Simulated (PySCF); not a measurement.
# C5H18Si4: results and run times by method

C5H18Si4 (SMILES CCC(C)(C)[SiH]1[SiH2][SiH2][SiH2]1) has 27 atoms, and is taken here as neutral and with spin multiplicity 1. An NMR calculation at the PBE0/pcSseg-1 level (271 basis functions) finished in 2.6 min in PySCF, on 1 thread of an Arm Neoverse N1. Every run below took under five minutes.

Neighbour distances include: Si–Si 2.36 to 2.37 Å, Si–C 1.92 Å, C–C 1.52 to 1.54 Å, Si–H 1.50 Å. NMR calculations, run with PySCF 2.14.0 (with in-house routines). Settings: pcSseg-1 (271 functions); density fitting. Hardware for each run: 1 thread of an Arm Neoverse N1.

| Method | Mean C shielding (ppm) | Mean H shielding (ppm) | HOMO–LUMO gap (eV) | Wall time | Notes |
| --- | --- | --- | --- | --- | --- |
| CAM-B3LYP | 155.3 | 29.17 | 8.57 | 3.5 min |  |
| PBE0 | 156.7 | 29.01 | 6.25 | 2.6 min | also field gradients |

No ratio is drawn from the two times, since the runs differ in settings.

Each time is the wall time of a single run on a host shared with other jobs, which makes it rough. The results hold for the settings shown, and need not be converged.
